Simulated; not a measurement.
# How long does r²SCAN take for AlBHS?

AlBHS (SMILES [BH][Al+][S-]) has 4 atoms, and is taken here as neutral and with spin multiplicity 2. A run at the r²SCAN-D4/def2-SVP level (55 basis functions) finished in 5.7 s, on 2 threads of an Arm Neoverse V1.

Neighbour distances: Al–S 2.08 Å, Al–B 1.99 Å, B–H 1.16 Å. Single points, run with an electronic-structure code. Settings: unrestricted. Hardware for each run: 2 threads of an Arm Neoverse V1.
- r²SCAN-D4 (def2-SVP, 55 functions; no search from other starts): 5.7 s; energy −665.70070 hartree
- HF (STO-3G, 24 functions): 0.81 s; energy −656.98864 hartree

No ratio is drawn from the two times, since the runs differ in settings.

The r²SCAN-D4/def2-SVP run was launched with `dft run input.yaml --threads 2 --pin off --max-ram 4350MiB --events-out events.jsonl --progress --plain --runs-dir runs`.

Times are wall-clock times, each measured once on a shared host, where other jobs can slow it. The times of the program are those of a development build of December 2026. Unless noted, its times include a search for a lower state from other starts. Results belong to these settings; their convergence is not shown here.
